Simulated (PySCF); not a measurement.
LuH2O2 at 2 levels of theory: results, times and hardware

LuH2O2 has 5 atoms, and is taken here with a charge of +1 and with spin multiplicity 1. A run at the M06-L level (71 basis functions) took 3.4 s in PySCF, on 2 threads of an Arm Neoverse V1, building on an earlier run.

Neighbour distances: Lu–O 1.91 Å, O–H 0.96 Å. Single points with forces, computed with PySCF 2.14.0. Settings: Lu lcecp-1-SVP with ECP60, O def2-SVP, H def2-SVP (71 functions); density fitting; 14 f electrons in the core, outside the multiplicity; started from an earlier run. Each one ran with 2 threads of an Arm Neoverse V1.

Method  Energy (hartree)  HOMO–LUMO gap (eV)  Wall time
BLYP    −191.35793        3.77                2.7 s
M06-L   −191.40016        5.21                3.4 s

No cost ratio is given, because of a start from an earlier run.

The M06-L run was launched with:
    OMP_NUM_THREADS=2 python run.py

Each time is the wall time of a single run on a shared host, where other jobs can slow it. Results belong to these settings; their convergence is not shown here.
